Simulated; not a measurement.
# C4H6FGeN at 3 levels of theory: results, times and hardware

C4H6FGeN (SMILES Fc1cc[n]([GeH3])c1) has 13 atoms, and is taken here as neutral and with spin multiplicity 1. A run at the CCSD(T)/def2-SVP level (146 basis functions) finished in 56 s, on 2 threads of an Arm Neoverse V2. Every run below took under a minute.

Neighbour distances include: Ge–N 1.86 Å, C–F 1.33 Å, C–N 1.37 to 1.38 Å, C–C 1.38 to 1.42 Å. Single points, run with an electronic-structure code. Each run used 2 threads of an Arm Neoverse V2.
- MP2 (def2-TZVPP, 318 functions; 15 frozen orbitals): 13 s; energy −2385.65641 hartree, correlation energy −1.34310 hartree
- CCSD(T) (def2-SVP, 146 functions; 15 frozen orbitals): 56 s; energy −2384.86804 hartree, correlation energy −1.17500 hartree

No cost ratio is given, since the runs differ in settings.

Another geometry was used too. Neighbour distances include: Ge–N 1.84 Å, C–F 1.34 Å, C–N 1.37 Å, C–C 1.36 to 1.41 Å. Single point, run with an electronic-structure code. Settings: def2-SVP (146 functions); no search from other starts. r²SCAN-D4 took 3.3 s on 2 threads of an Arm Neoverse V2. Result: energy −2386.94789 hartree, HOMO–LUMO gap 5.04 eV.

The CCSD(T)/def2-SVP run was launched with `dft run input.yaml --threads 2 --pin off --max-ram 5220MiB --events-out events.jsonl --progress --plain --runs-dir runs`.

Times are wall-clock times, each measured once on a shared host, where other jobs can slow it. The times of the program are those of a development build of December 2026. Unless noted, its times include a search for a lower state from other starts. The results hold for the settings shown, and need not be converged.
